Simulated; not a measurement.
# Timings for C3H11OSi: HF and r²SCAN

C3H11OSi (SMILES C[SiH2][O+](C)C) has 16 atoms, and is taken here with a charge of +1 and with spin multiplicity 1. A run at the r²SCAN-D4/def2-SVP level (129 basis functions) finished in 4.8 s, on 2 threads of an Intel Xeon at 2.5 GHz (Skylake/Cascade Lake). Every run below took under ten seconds.

Neighbour distances include: Si–O 1.85 Å, Si–C 1.88 Å, C–O 1.43 Å, Si–H 1.45 to 1.46 Å. Single points, run with an electronic-structure code. Each one ran with 2 threads of an Intel Xeon at 2.5 GHz (Skylake/Cascade Lake).
- r²SCAN-D4 (def2-SVP, 129 functions; no search from other starts): 4.8 s; energy −485.01738 hartree
- HF (STO-3G, 40 functions): 0.82 s; energy −477.96316 hartree

No ratio is drawn from the two times, since the runs differ in settings.

The r²SCAN-D4/def2-SVP run was launched with `dft run input.yaml --threads 2 --pin off --max-ram 4350MiB --events-out events.jsonl --progress --plain --runs-dir runs`.

Times are wall-clock times, each measured once on a host shared with other jobs, which makes it rough. The program was a development build of December 2026, and later builds may differ in speed. Unless noted, its times include a search for a lower state from other starts. The results hold for the settings shown, and need not be converged.
